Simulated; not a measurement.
The cost of calculations on CH8NSi2

CH8NSi2 (SMILES C1[SiH2][NH2+][SiH2]1) has 12 atoms, and is taken here with a charge of +1 and with spin multiplicity 1. A run at the r²SCAN-D4/def2-SVP level (104 basis functions) finished in 1.8 s, on 2 threads of an Arm Neoverse V1. Every run below took under ten seconds.

Neighbour distances include: Si–N 1.91 Å, Si–C 1.91 Å, Si–H 1.45 Å, N–H 1.02 Å. Single points, computed with an electronic-structure code. Each run used 2 threads of an Arm Neoverse V1.

Method     Basis                     Energy (hartree)  Wall time  Notes
r²SCAN-D4  def2-SVP (104 functions)  −676.08086        1.8 s      no search from other starts
HF         STO-3G (36 functions)     −666.95692        0.16 s

No cost ratio is given, since the runs differ in settings.

The r²SCAN-D4/def2-SVP run was launched with:
    dft run input.yaml --threads 2 --pin off --max-ram 4350MiB --events-out events.jsonl --progress --plain --runs-dir runs

Times are wall-clock times, each measured once on a host shared with other jobs, which makes it rough. The times of the program are those of a development build of December 2026. Unless noted, its times include a search for a lower state from other starts. The results hold for the settings shown, and need not be converged.
